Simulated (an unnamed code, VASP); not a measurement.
# What PBE and r²SCAN cost for RbHg

The system is a crystal of composition RbHg. A run at the r²SCAN level (2 atoms, 9×9×9 k mesh) took 2.7 min in VASP, with 1 MPI rank on an Intel Xeon Platinum 8481C (Sapphire Rapids).

Starting cell: 2 atoms, space group Fm-3m, edges of 4.611 Å, angles of 60°, 34.67 Å³ per atom. Relaxation of cell and atoms, computed with the unnamed code. Settings: plane waves to 420 eV with PAW; a 4×4×4 k mesh; no spin polarisation; PBE. Result: relaxed volume 52.21 Å³/atom, no gap.

Another cell: 2 atoms, space group Fm-3m, edges of 4.849 Å, angles of 60°, 40.30 Å³ per atom. Single point, computed with VASP 6.6.1. Settings: plane waves to 550 eV with PAW (Hg, Rb_sv); a 9×9×9 k mesh; no spin polarisation. r²SCAN took 2.7 min with 1 MPI rank on an Intel Xeon Platinum 8481C (Sapphire Rapids). Result: no gap, pressure 2.4 GPa.

The time of r²SCAN includes a first step with PBE, which took 26 s.

Each step of the r²SCAN run was launched with `mpirun -np 1 vasp_std > vasp.out`.

Times are wall-clock times, each measured once on a host shared with other jobs, which makes it rough. Results belong to these settings; their convergence is not shown here.
